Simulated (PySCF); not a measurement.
C8H11: results and run times by method

C8H11 (SMILES C[C+](C)C#CC1CC1) has 19 atoms, and is taken here with a charge of +1 and with spin multiplicity 1. An NMR calculation at the PBE0/pcSseg-1 level (191 basis functions) needed 32 s in PySCF, on 1 thread of an Arm Neoverse V1. Every run below took under a minute.

Neighbour distances: C–C 1.23 to 1.54 Å, C–H 1.08 to 1.10 Å. NMR calculations with field gradients and a triplet excitation, run with PySCF 2.14.0 (with in-house routines). Settings: density fitting. Each run used 1 thread of an Arm Neoverse V1.

Method  Basis                     Mean C shielding (ppm)  Mean H shielding (ppm)  HOMO–LUMO gap (eV)  Wall time  Notes
BLYP    cc-pVDZ (167 functions)   97.5                    28.58                   2.77                37 s
B97-2   MINI (51 functions)       141.9                   26.77                   4.40                8.4 s      continuum solvent, chloroform
PBE0    pcSseg-1 (191 functions)  85.6                    28.45                   4.71                32 s

No ratio to BLYP/cc-pVDZ is drawn for B97-2/MINI or PBE0/pcSseg-1, since the runs differ in settings.

Times are wall-clock times, each measured once on a shared host, where other jobs can slow it. Results belong to these settings; their convergence is not shown here.
